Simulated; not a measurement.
# What PBE and CCSD(T) cost for CAlN

CAlN has 3 atoms, and is taken here as neutral and with spin multiplicity 5, which need not be its ground state. A run at the CCSD(T)/def2-QZVPP level (184 basis functions) finished in 64 s, on 4 threads of an Arm Neoverse V1. Every run below took under five minutes.

Neighbour distances: Al–N 1.79 Å, C–N 1.18 Å. Single points, run with an electronic-structure code.

| Method | Basis | Energy (hartree) | Correlation energy (hartree) | Wall time | Hardware | Notes |
| --- | --- | --- | --- | --- | --- | --- |
| LDA | cc-pVDZ (46 functions) | −333.16612 | – | 1.1 s | 1 thread, Arm Neoverse V1 | unrestricted |
| PBE | cc-pVDZ (46 functions) | −334.78041 | – | 1.1 s | 1 thread, Arm Neoverse V1 | unrestricted |
| r²SCAN | cc-pVDZ (46 functions) | −334.96094 | – | 2.7 s | 1 thread, Arm Neoverse V1 | unrestricted |
| HF | cc-pVDZ (46 functions) | −334.04191 | – | 1.9 s | 1 thread, Arm Neoverse V1 | unrestricted |
| B3LYP | cc-pVDZ (46 functions) | −335.03168 | – | 1.5 s | 1 thread, Arm Neoverse V1 | unrestricted |
| PBE0 | cc-pVDZ (46 functions) | −334.79941 | – | 1.5 s | 1 thread, Arm Neoverse V1 | unrestricted |
| ωB97M-V | cc-pVDZ (46 functions) | −334.95905 | – | 7.0 s | 1 thread, Arm Neoverse V1 | unrestricted |
| B2PLYP | cc-pVDZ (46 functions) | −334.80620 | – | 4.4 s | 1 thread, Arm Neoverse V1 | 7 frozen orbitals; unrestricted |
| RPA@PBE | cc-pVDZ (46 functions) | −334.45574 | −0.45438 | 2.0 s | 1 thread, Arm Neoverse V1 | 7 frozen orbitals; unrestricted |
| FIC-NEVPT4(SD)(6,7) | STO-3G (19 functions) | −329.95981 | – | 1.5 s | 1 thread, Arm Neoverse V1 | frozen core; restricted open-shell |
| CCSD(T) | cc-pVDZ (46 functions) | −334.32957 | −0.28766 | 6.0 s | 1 thread, Arm Neoverse V1 | 7 frozen orbitals; unrestricted |
| CCSD(T) | def2-TZVPP (104 functions) | −334.42555 | −0.34986 | 22 s | 1 × NVIDIA H100 + 2 threads, AMD EPYC 7R13 (Zen 3) | 7 frozen orbitals; unrestricted |
| CCSD(T) | def2-QZVPP (184 functions) | −334.45745 | −0.37105 | 64 s | 4 threads, Arm Neoverse V1 | 7 frozen orbitals; unrestricted |
| CCSDT | 6-31G (31 functions) | −334.18375 | −0.23773 | 27 s | 1 thread, Arm Neoverse V1 | no frozen orbitals; restricted open-shell |
| CCSDT(Q) | cc-pVDZ (46 functions) | −334.33289 | −0.29098 | 36 s | 1 thread, Arm Neoverse V1 | 7 frozen orbitals; unrestricted |

No ratio to PBE/cc-pVDZ is drawn for the higher levels, because of different hardware or settings or searches for a lower state. ⟨S²⟩ of the unrestricted determinant reaches 6.38, against 6.00 for a pure spin state. CCSDT(Q)/cc-pVDZ lies 3.32 millihartree below CCSD(T)/cc-pVDZ. The T1 diagnostic reaches 0.057, so coupled cluster is less dependable here than usual. A busy host probably lengthened the run of CCSD(T)/def2-TZVPP.

The CCSD(T)/def2-QZVPP run was launched with `dft run in.yaml --threads 4 --pin off --events-out ev --progress --plain --max-ram 9574MiB`.

Each time is the wall time of a single run on a host shared with other jobs, which makes it rough. Other jobs may have used the GPU too. The times of the program are those of a development build of December 2026. Unless noted, its times include a search for a lower state from other starts. The results hold for the settings shown, and need not be converged.
